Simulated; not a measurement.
# What PBE and CCSDT(Q) cost for ScSi

ScSi has 2 atoms, and is taken here as neutral and with spin multiplicity 6, which need not be its ground state. A run at the CCSDT(Q)/def2-TZVPP level (106 basis functions) needed 15 s, on one NVIDIA H100 GPU and 2 threads of an AMD EPYC 7R13 (Zen 3).

Neighbour distances: Sc–Si 2.49 Å. Single points, run with an electronic-structure code. Settings: def2-TZVPP (106 functions).

| Method | Energy (hartree) | Correlation energy (hartree) | Dipole (D) | Wall time | Hardware | Notes |
| --- | --- | --- | --- | --- | --- | --- |
| LDA | −1046.93972 | – | – | 4.4 s | 1 × NVIDIA H100 + 2 threads, AMD EPYC 7R13 (Zen 3) | unrestricted |
| PBE | −1049.67516 | – | – | 4.8 s | 1 × NVIDIA H100 + 2 threads, AMD EPYC 7R13 (Zen 3) | unrestricted |
| r²SCAN | −1049.98597 | – | 2.91 | 13 s | 1 × NVIDIA H100 + 2 threads, AMD EPYC 7R13 (Zen 3) | unrestricted; also forces |
| HF | −1048.61719 | – | – | 13 s | 1 thread, AMD EPYC 7R13 (Zen 3) | unrestricted |
| B3LYP | −1050.07207 | – | – | 2.0 s | 1 × NVIDIA H100 + 2 threads, AMD EPYC 7R13 (Zen 3) | unrestricted |
| PBE0 | −1049.73350 | – | 2.90 | 5.5 s | 1 × NVIDIA H100 + 2 threads, AMD EPYC 7R13 (Zen 3) | unrestricted; also forces |
| ωB97M-V | −1049.96748 | – | 3.10 | 6.0 s | 1 × NVIDIA H100 + 2 threads, AMD EPYC 7R13 (Zen 3) | unrestricted; also forces |
| B2PLYP | −1049.68115 | – | – | 2.8 s | 1 × NVIDIA H100 + 2 threads, AMD EPYC 7R13 (Zen 3) | 14 frozen orbitals; unrestricted |
| RPA@PBE | −1048.82373 | −0.25462 | – | 5.5 s | 1 × NVIDIA H100 + 2 threads, AMD EPYC 7R13 (Zen 3) | 14 frozen orbitals; unrestricted |
| CCSD(T) | −1048.73218 | −0.11710 | – | 19 s | 1 × NVIDIA H100 + 2 threads, AMD EPYC 7R13 (Zen 3) | 14 frozen orbitals; restricted open-shell; also forces |
| CCSDT(Q) | −1048.73556 | −0.11836 | – | 15 s | 1 × NVIDIA H100 + 2 threads, AMD EPYC 7R13 (Zen 3) | 14 frozen orbitals; unrestricted |

No ratio to PBE is drawn for the higher levels, because of different settings or searches for a lower state. The T1 diagnostic reaches 0.049, so coupled cluster is less dependable here than usual.

The CCSDT(Q) run was launched with `dft run in.yaml --threads 2 --pin off --events-out ev --progress --plain --max-ram 16896MiB --backend cuda --devices 0, --max-vram 18GiB`.

Times are wall-clock times, each measured once on a host shared with other jobs, which makes it rough. Other jobs may have used the GPU too. The times of the program are those of a development build of December 2026. Unless noted, its times include a search for a lower state from other starts. The results hold for the settings shown, and need not be converged.
